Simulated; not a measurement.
# InSi2NH8O2 at 12 levels of theory: results, times and hardware

InSi2NH8O2 (SMILES [NH2][In]([O][SiH3])[O][SiH3]) has 14 atoms, and is taken here as neutral and with spin multiplicity 1. A run at the CCSD(T)/def2-SVP level (144 basis functions) finished in 36 s, on 4 threads of an Arm Neoverse V2.

Neighbour distances include: In–O 1.97 Å, In–N 2.00 Å, Si–O 1.63 Å, Si–H 1.49 Å. Single points, run with an electronic-structure code. Settings: core potential. Each run used 4 threads of an Arm Neoverse V2.

| Method | Basis | Energy (hartree) | Correlation energy (hartree) | HOMO–LUMO gap (eV) | Dipole (D) | Wall time | Notes |
| --- | --- | --- | --- | --- | --- | --- | --- |
| BLYP-D4 | def2-TZVPP (339 functions) | −979.28446 | – | 3.73 | – | 5.5 s |  |
| revPBE-D4 | def2-TZVPP (339 functions) | −979.23874 | – | 3.87 | – | 4.6 s |  |
| B97M-V | def2-TZVPP (339 functions) | −979.15972 | – | 4.22 | – | 20 s |  |
| r²SCAN-D4 | def2-TZVPP (339 functions) | −979.27678 | – | 4.36 | 3.04 | 12 s | also forces |
| HF | def2-mTZVPP (202 functions) | −976.12335 | – | – | 2.54 | 4.1 s | also forces |
| HSE06-D4 | def2-TZVPP (339 functions) | −978.86555 | – | 5.34 | – | 9.0 s |  |
| PBE0-D4 | def2-TZVPP (339 functions) | −978.89069 | – | 6.12 | – | 9.0 s |  |
| r²SCANh-D4 | def2-TZVPP (339 functions) | −979.24679 | – | 5.21 | – | 14 s |  |
| B2PLYP | def2-TZVPP (339 functions) | −978.76941 | – | – | – | 16 s | 17 frozen orbitals |
| MP2 | def2-TZVPP (339 functions) | −977.38348 | −1.22732 | – | – | 11 s | 17 frozen orbitals |
| RPA@PBE | def2-TZVPP (339 functions) | −978.01713 | −1.96222 | – | – | 17 s | 17 frozen orbitals |
| CCSD(T) | def2-SVP (144 functions) | −976.57763 | −0.91224 | – | – | 36 s | 17 frozen orbitals |

With matching settings and hardware, B2PLYP/def2-TZVPP took about 2.8 times as long as BLYP-D4/def2-TZVPP, MP2/def2-TZVPP about 2.0 times and RPA@PBE/def2-TZVPP about 3.1 times. No ratio to BLYP-D4/def2-TZVPP is drawn for r²SCAN-D4/def2-TZVPP or CCSD(T)/def2-SVP, since the runs differ in settings.

The CCSD(T)/def2-SVP run was launched with `dft run in.yaml --threads 4 --pin off --events-out ev --progress --plain --max-ram 11315MiB`.

Each time is the wall time of a single run on a host shared with other jobs, which makes it rough. The times of the program are those of a development build of December 2026. Unless noted, its times include a search for a lower state from other starts. Results belong to these settings; their convergence is not shown here.
